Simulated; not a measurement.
# Timings for Li2ZrN2: PBE and r²SCAN

The system is a crystal of composition Li2ZrN2. A relaxation of cell and atoms at the r²SCAN+rVV10 level (5 atoms, 10×10×10 k mesh) needed 67 s, on 2 threads of an AMD EPYC 7R13 (Zen 3). Every run below took under five minutes.

Starting cell: 5 atoms, space group Immm, edges of 5.720 Å, angles of 148.6°, 141.7° and 50.4°, 12.03 Å³ per atom. Relaxation of cell and atoms, computed with an electronic-structure code. Settings: plane waves to 500 eV with PAW; a 10×10×10 k mesh; no spin polarisation. r²SCAN+rVV10 took 67 s on 2 threads of an AMD EPYC 7R13 (Zen 3). Result: relaxed volume 12.15 Å³/atom, no gap.

Starting cell: 5 atoms, space group Immm, edges of 4.833 Å, angles of 137.2°, 119.3° and 77.1°, 13.02 Å³ per atom. Relaxation of cell and atoms, computed with an electronic-structure code. Settings: plane waves to 420 eV with PAW; a 4×4×4 k mesh; no spin polarisation. PBE took 21 s on 1 thread of an Intel Xeon Platinum 8375C (Ice Lake). Result: relaxed volume 13.80 Å³/atom, no gap.

The r²SCAN+rVV10 run was launched with `dft run input.yaml --threads 2 --pin off --max-ram 2211MiB --backend cpu --events-out ev --progress --plain --runs-dir out`.

Each time is the wall time of a single run on a shared host, where other jobs can slow it. The times of the program are those of a development build of December 2026. The 4×4×4 mesh is coarse, and a denser one would cost more. Results belong to these settings; their convergence is not shown here.
